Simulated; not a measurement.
# The cost of calculations on BSiHF2

BSiHF2 has 5 atoms, and is taken here as neutral and with spin multiplicity 1. A run at the CCSD(T)/def2-TZVPP level (149 basis functions) finished in 27 s, on 2 threads of an Arm Neoverse V1. Every run below took under a minute.

Neighbour distances: Si–F 1.62 Å, B–Si 2.11 Å, B–F 1.33 Å, B–H 1.21 Å. Single points, run with an electronic-structure code. Settings: def2-TZVPP (149 functions). Each run used 2 threads of an Arm Neoverse V1.

| Method | Energy (hartree) | Correlation energy (hartree) | HOMO–LUMO gap (eV) | Wall time | Notes |
| --- | --- | --- | --- | --- | --- |
| PBE-D4 | −514.38808 | – | – | 1.3 s |  |
| r²SCAN-D4 | −514.63264 | – | – | 3.1 s |  |
| B3LYP-D4 | −514.79748 | – | – | 2.4 s |  |
| PBE0-D4 | −514.41539 | – | 3.54 | 1.8 s |  |
| ωB97M-V | −514.69164 | – | – | 7.0 s |  |
| CCSD(T) | −513.95298 | −0.73095 | – | 27 s | 8 frozen orbitals |

At the same numerical settings on the same kind of machine, r²SCAN-D4 took about 2.4 times as long as PBE-D4, ωB97M-V about 5.4 times and CCSD(T) about 20 times.

The CCSD(T) run was launched with `dft run in.yaml --threads 2 --pin off --events-out ev --progress --plain --max-ram 4352MiB`.

Each time is the wall time of a single run on a shared host, where other jobs can slow it. The times of the program are those of a development build of December 2026. Unless noted, its times include a search for a lower state from other starts. Results belong to these settings; their convergence is not shown here.
